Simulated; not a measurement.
# What PBE and CCSD(T) cost for CH8BNSSi

CH8BNSSi (SMILES BN(C)[SiH2]S) has 13 atoms, and is taken here as neutral and with spin multiplicity 1. A run at the CCSD(T)/def2-TZVPP level (289 basis functions) needed 4.6 min, on 4 threads of an Arm Neoverse V1.

Neighbour distances include: Si–S 2.12 Å, Si–N 1.75 Å, C–N 1.46 Å, B–N 1.40 Å. Single points, run with an electronic-structure code. Hardware for each run: 4 threads of an Arm Neoverse V1.

| Method | Basis | Energy (hartree) | Correlation energy (hartree) | HOMO–LUMO gap (eV) | Dipole (D) | Wall time | Notes |
| --- | --- | --- | --- | --- | --- | --- | --- |
| PBE-D4 | def2-TZVPP (289 functions) | −809.85530 | – | 5.28 | 1.72 | 3.6 s | also forces |
| r²SCAN-D4 | def2-TZVPP (289 functions) | −810.21722 | – | 5.90 | 1.74 | 7.0 s | also forces |
| B3LYP-D4 | def2-TZVPP (289 functions) | −810.41455 | – | 6.94 | 1.71 | 7.5 s | also forces |
| PBE0-D4 | def2-TZVPP (289 functions) | −809.93850 | – | 7.44 | – | 4.4 s |  |
| ωB97X-V | def2-TZVPP (289 functions) | −810.20681 | – | 11.86 | – | 11 s |  |
| B2PLYP | def2-TZVPP (289 functions) | −809.98583 | – | – | – | 8.5 s | 13 frozen orbitals |
| MP2 | def2-QZVPP (551 functions) | −809.14664 | −0.85024 | – | – | 45 s | 13 frozen orbitals |
| CCSD(T) | def2-TZVPP (289 functions) | −809.16029 | −0.89031 | – | – | 4.6 min | 13 frozen orbitals |

With matching settings and hardware, r²SCAN-D4/def2-TZVPP took about 2.0 times as long as PBE-D4/def2-TZVPP, and B3LYP-D4/def2-TZVPP about 2.1 times. No ratio to PBE-D4/def2-TZVPP is drawn for the other higher levels, since the runs differ in settings.

The CCSD(T)/def2-TZVPP run was launched with `dft run in.yaml --threads 4 --pin off --events-out ev --progress --plain --max-ram 10444MiB`.

Times are wall-clock times, each measured once on a shared host, where other jobs can slow it. The times of the program are those of a development build of December 2026. Unless noted, its times include a search for a lower state from other starts. The results hold for the settings shown, and need not be converged.
